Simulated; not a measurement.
# Timings for MnNH: PBE, RPA@PBE and more

MnNH has 3 atoms, and is taken here with a charge of +1 and with spin multiplicity 1. A run at the RPA@PBE/def2-TZVPP level (109 basis functions) took 91 s, on 1 thread of an AMD EPYC 7R13 (Zen 3). Every run below took under ten minutes.

Neighbour distances: Mn–N 1.62 Å, N–H 1.02 Å. Single points, run with an electronic-structure code. Settings: def2-TZVPP (109 functions); unrestricted. Each run used 1 thread of an AMD EPYC 7R13 (Zen 3).

| Method | Energy (hartree) | Correlation energy (hartree) | Wall time | Notes |
| --- | --- | --- | --- | --- |
| BLYP | −1206.04120 | – | 80 s |  |
| PBE | −1205.69451 | – | 62 s |  |
| r²SCAN | −1205.92545 | – | 7.1 min |  |
| HF | −1204.43553 | – | 63 s |  |
| B3LYP | −1205.99390 | – | 1.7 min |  |
| PBE0 | −1205.67783 | – | 1.8 min |  |
| ωB97M-V | −1205.86323 | – | 7.0 min |  |
| B2PLYP | −1205.63626 | – | 2.4 min | 10 frozen orbitals |
| RPA@PBE | −1205.02405 | −0.77875 | 91 s | 10 frozen orbitals |

No ratio to PBE is drawn for the higher levels, because of searches for a lower state. ⟨S²⟩ of the unrestricted determinant reaches 2.82, against 0.00 for a pure spin state.

The RPA@PBE run was launched with `dft run in.yaml --threads 1 --pin off --events-out ev --progress --plain --max-ram 4096MiB --backend cpu`.

Times are wall-clock times, each measured once on a host shared with other jobs, which makes it rough. The program was a development build of December 2026, and later builds may differ in speed. Unless noted, its times include a search for a lower state from other starts. The results hold for the settings shown, and need not be converged.
